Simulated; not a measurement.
# How long does r²SCAN take for InAl7P8?

The system is a periodic cell of composition InAl7P8. A run at the r²SCAN level (64 atoms, 1×1×1 shifted k mesh) needed 6.3 s, on one NVIDIA H100 GPU and 4 threads of an AMD EPYC 7R13 (Zen 3). Every run below took under ten seconds.

Cell: 64 atoms, edges of 11.037 Å, angles of 90°, 21.01 Å³ per atom. Single point with forces, populations and analysis of states, computed with an electronic-structure code. Settings: plane waves to 500 eV with PAW; a 1×1×1 shifted k mesh; no spin polarisation; symmetry off. r²SCAN took 6.3 s on one NVIDIA H100 GPU and 4 threads of an AMD EPYC 7R13 (Zen 3). Result: gap 2.47 eV, largest force 0.064 eV/Å.

Starting cell: 64 atoms, space group P1, edges of 11.038 Å, angles of 90°, 21.01 Å³ per atom. Relaxation of the atoms and part of the cell, run with an electronic-structure code. Further output: populations and fields on a grid. Settings: plane waves to 420 eV with PAW; a 1×1×1 shifted k mesh; no spin polarisation; symmetry off. PBEsol took 7.8 s on one NVIDIA H100 GPU and 4 threads of an AMD EPYC 7R13 (Zen 3). Result: relaxed volume 21.01 Å³/atom, gap 2.01 eV.

The r²SCAN run was launched with `dft run in.yaml --threads 4 --pin off --max-ram 42750MiB --runs-dir r --events-out ev --progress --plain --backend cuda --devices 0, --max-vram 37GiB`.

Times are wall-clock times, each measured once on a host shared with other jobs, which makes it rough. Other jobs may have used the GPU too. The program was a development build of December 2026, and later builds may differ in speed. Gaps are read on the k mesh, which can miss the band edges. The results hold for the settings shown, and need not be converged.
